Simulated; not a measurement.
# Nb2H10O10 at 3 levels of theory: results, times and hardware

Nb2H10O10 has 22 atoms, and is taken here with a charge of −1 and with spin multiplicity 2. A run at the PBE0-D4/def2-SVP level (252 basis functions) took 54 s, on 4 threads of an Arm Neoverse V1. Every run below took under five minutes.

Neighbour distances: Nb–Nb 3.49 Å, Nb–O 1.89 to 2.29 Å, O–H 0.97 to 1.00 Å. Single points, run with an electronic-structure code. Settings: def2-SVP (252 functions); unrestricted; no search from other starts; core potential. Each one ran with 4 threads of an Arm Neoverse V1.

| Method | Energy (hartree) | Wall time | Notes |
| --- | --- | --- | --- |
| PBE-D4 | −871.47197 | 22 s | started from an earlier run |
| B97M-V | −871.94131 | 86 s | started from an earlier run |
| PBE0-D4 | −871.36132 | 54 s |  |

No ratio to PBE-D4 is drawn for B97M-V or PBE0-D4, because of different settings or a start from an earlier run. The highest filled level lies above zero in at least one run, where the extra charge is then held only by the finite basis.

The PBE0-D4 run was launched with `dft run in.yaml --threads 4 --pin off --events-out ev --progress --plain --max-ram 6963MiB`.

Times are wall-clock times, each measured once on a host shared with other jobs, which makes it rough. The program was a development build of December 2026, and later builds may differ in speed. The results hold for the settings shown, and need not be converged.
